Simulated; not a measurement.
# C7H7F6InO2 at 4 levels of theory: results, times and hardware

C7H7F6InO2 has 23 atoms, and is taken here as neutral and with spin multiplicity 1. A run at the MP2/def2-SVP level (271 basis functions) needed 16 s, on 4 threads of an Arm Neoverse V1, building on an earlier run. Every run below took under a minute.

Neighbour distances include: In–O 2.23 Å, In–C 2.14 Å, C–F 1.33 to 1.34 Å, C–O 1.26 Å. Single points, run with an electronic-structure code. Settings: def2-SVP (271 functions); no search from other starts; core potential; started from an earlier run. Each one ran with 4 threads of an Arm Neoverse V1.
- PBE-D4: 7.0 s; energy −1208.85866 hartree, HOMO–LUMO gap 3.04 eV
- r²SCAN-D4 (also forces): 17 s; energy −1209.48448 hartree, HOMO–LUMO gap 3.31 eV, dipole 2.35 D
- PBE0-D4: 12 s; energy −1208.86657 hartree, HOMO–LUMO gap 4.93 eV
- MP2 (19 frozen orbitals): 16 s; energy −1206.44087 hartree, correlation energy −2.47862 hartree

No ratio to PBE-D4 is drawn for r²SCAN-D4, PBE0-D4 or MP2, because of different settings or a start from an earlier run.

The MP2 run was launched with `dft run in.yaml --threads 4 --pin off --events-out ev --progress --plain --max-ram 6963MiB`.

Each time is the wall time of a single run on a shared host, where other jobs can slow it. The program was a development build of December 2026, and later builds may differ in speed. The results hold for the settings shown, and need not be converged.
